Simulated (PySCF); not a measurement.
# What PBE and CAM-B3LYP cost for BiH3

BiH3 has 4 atoms, and is taken here with a charge of +2 and with spin multiplicity 1. A run at the CAM-B3LYP level (41 basis functions) finished in 0.90 s in PySCF, on 2 threads of an Arm Neoverse V1, building on an earlier run. Every run below took under ten seconds.

Neighbour distances: Bi–H 1.78 Å. Single points with forces, computed with PySCF 2.14.0. Settings: Bi def2-SVP with ECP60, H def2-SVP (41 functions); density fitting; started from an earlier run. Hardware for each run: 2 threads of an Arm Neoverse V1.

| Method | Energy (hartree) | HOMO–LUMO gap (eV) | Wall time |
| --- | --- | --- | --- |
| BP86 | −215.62897 | 4.21 | 0.80 s |
| PBE | −215.49509 | 4.21 | 0.80 s |
| TPSS | −215.41720 | 4.55 | 1.1 s |
| CAM-B3LYP | −215.43638 | 8.66 | 0.90 s |

No ratio to PBE is drawn for TPSS or CAM-B3LYP, because of a start from an earlier run.

The CAM-B3LYP run was launched with `OMP_NUM_THREADS=2 python run.py`.

Times are wall-clock times, each measured once on a host shared with other jobs, which makes it rough. Results belong to these settings; their convergence is not shown here.
